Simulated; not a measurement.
# Timings for CuSe: LDA and r²SCAN

The system is a crystal of composition CuSe. A run at the r²SCAN+U level (4 atoms, 5×5×4 k mesh) took 26 s, on 4 threads of an Arm Neoverse N1. Every run below took under a minute.

Cell: 4 atoms, space group P4_2/mmc, edges of 4.354, 4.354 and 5.421 Å, angles of 90°, 25.69 Å³ per atom. Single points with forces, stress and populations, run with an electronic-structure code. Settings: a 5×5×4 k mesh; spin-polarised.

| Method | Basis | Gap (eV) | Pressure (GPa) | Wall time | Hardware | Notes |
| --- | --- | --- | --- | --- | --- | --- |
| LDA+U | PAW, 420 eV | none | −7.3 | 2.2 s | 2 threads, Intel Xeon 6975P-C (Granite Rapids) | U = 1 eV on Cu; total moment held |
| r²SCAN+U | PAW, 500 eV | none | −4.3 | 26 s | 4 threads, Arm Neoverse N1 | U = 2 eV on Cu; also fields on a grid |

No ratio is drawn from the two times, since the runs differ in hardware and settings.

The r²SCAN+U run was launched with `dft run input.yaml --threads 4 --pin off --max-ram 6144MiB --backend cpu --events-out ev --progress --plain --runs-dir out`.

Each time is the wall time of a single run on a shared host, where other jobs can slow it. The program was a development build of December 2026, and later builds may differ in speed. With spin, its times can include a search for a lower state. Some runs may not have reached the lowest state. Results belong to these settings; their convergence is not shown here.
